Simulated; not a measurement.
How long does CCSD(T) take for H4OBr?

H4OBr has 6 atoms, and is taken here with a charge of +1 and with spin multiplicity 1. A run at the CCSD(T)/def2-TZVPPD level (165 basis functions) needed 15 s, on 2 threads of an AMD EPYC 9R45 (Zen 5).

Neighbour distances: Br–H 1.43 to 1.80 Å, O–H 0.97 to 1.05 Å. Single points, computed with an electronic-structure code. Settings: def2-TZVPPD (165 functions). Hardware for each run: 2 threads of an AMD EPYC 9R45 (Zen 5).

Method     Energy (hartree)  Correlation energy (hartree)  HOMO–LUMO gap (eV)  Wall time  Notes
PBE-D4     −2651.05368       –                             –                   0.85 s
r²SCAN-D4  −2651.46804       –                             –                   1.4 s
B3LYP-D4   −2651.55720       –                             –                   1.2 s
PBE0-D4    −2651.14406       –                             8.71                1.1 s
ωB97M-V    −2651.33822       –                             –                   3.0 s
CCSD(T)    −2649.94746       −0.59305                      –                   15 s       10 frozen orbitals

With matching settings and hardware, ωB97M-V took about 2.1 times as long as r²SCAN-D4, and CCSD(T) about 10 times.

The CCSD(T) run was launched with:
    dft run in.yaml --threads 2 --pin off --events-out ev --progress --plain --max-ram 5222MiB

Each time is the wall time of a single run on a shared host, where other jobs can slow it. The program was a development build of December 2026, and later builds may differ in speed. Unless noted, its times include a search for a lower state from other starts. The results hold for the settings shown, and need not be converged.
